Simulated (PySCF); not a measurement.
# C5H5Cl2F: results and run times by method

C5H5Cl2F (SMILES FC(Cl)CC#CCCl) has 13 atoms, and is taken here as neutral and with spin multiplicity 1. An NMR calculation at the PBE0/pcSseg-1 level (175 basis functions) needed 39 s in PySCF, on 1 thread of an Intel Xeon Platinum 8488C (Sapphire Rapids). Every run below took under a minute.

Neighbour distances: C–Cl 1.79 to 1.81 Å, C–F 1.36 Å, C–C 1.20 to 1.52 Å, C–H 1.09 to 1.10 Å. NMR calculations, computed with PySCF 2.14.0 (with in-house routines). Settings: density fitting.

| Method | Basis | Mean C shielding (ppm) | Mean H shielding (ppm) | HOMO–LUMO gap (eV) | Wall time | Hardware | Notes |
| --- | --- | --- | --- | --- | --- | --- | --- |
| HCTH407 | def2-SVPD (217 functions) | 124.6 | 27.45 | 5.26 | 40 s | 1 thread, Arm Neoverse V1 | also field gradients |
| PW91 | ANO-RCC-VDZP (145 functions) | 116.4 | 27.09 | 5.16 | 30 s | 1 thread, Arm Neoverse V1 | continuum solvent, benzene |
| PBE0 | pcSseg-1 (175 functions) | 115.0 | 27.54 | 7.58 | 39 s | 1 thread, Intel Xeon Platinum 8488C (Sapphire Rapids) | also field gradients and fields on a grid |

No ratio to HCTH407/def2-SVPD is drawn for PBE0/pcSseg-1, since the runs differ in hardware and settings.

Times are wall-clock times, each measured once on a shared host, where other jobs can slow it. The results hold for the settings shown, and need not be converged.
